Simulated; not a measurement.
# The cost of calculations on Zn49O47

The system is a supercell of composition Zn49O47 with a charge of −1 per cell. A run at the HSE06 level (96 atoms, 1×1×1 shifted k mesh) took 76 s, on one NVIDIA GB200 GPU and 8 threads of an Arm Neoverse V2. Every run below took under five minutes.

Cell: 96 atoms, edges of 9.690, 11.189 and 10.429 Å, angles of 90°, 11.78 Å³ per atom. Single point with forces, populations and analysis of states, computed with an electronic-structure code. Settings: plane waves to 420 eV with PAW; a 1×1×1 shifted k mesh; spin-polarised; symmetry off. HSE06 took 76 s on one NVIDIA GB200 GPU and 8 threads of an Arm Neoverse V2. Result: gap 0.80 eV, largest force 0.157 eV/Å, net moment 1.00 μB.

At one k point in this cell, the results of HSE06 may be off.

Starting cell: 96 atoms, edges of 9.690, 11.189 and 10.429 Å, angles of 90°, 11.78 Å³ per atom. Its atoms' positions may differ from those above. Relaxation of the atoms, computed with an electronic-structure code. Further output: populations. Settings: plane waves to 420 eV with PAW; a 1×1×1 shifted k mesh; spin-polarised; symmetry off. PBEsol took 14 s on one NVIDIA GB200 GPU and 8 threads of an Arm Neoverse V2. Result: gap 0.28 eV, net moment 1.00 μB.

The HSE06 run was launched with `dft run in.yaml --threads 8 --pin off --max-ram 118750MiB --runs-dir r --events-out ev --progress --plain --backend cuda --devices 0, --max-vram 170GiB`.

Each time is the wall time of a single run on a shared host, where other jobs can slow it. Other jobs may have used the GPU too. The times of the program are those of a development build of December 2026. With spin, its times can include a search for a lower state. Gaps lie between the cell's highest filled and lowest empty level on the k mesh. Results belong to these settings; their convergence is not shown here.
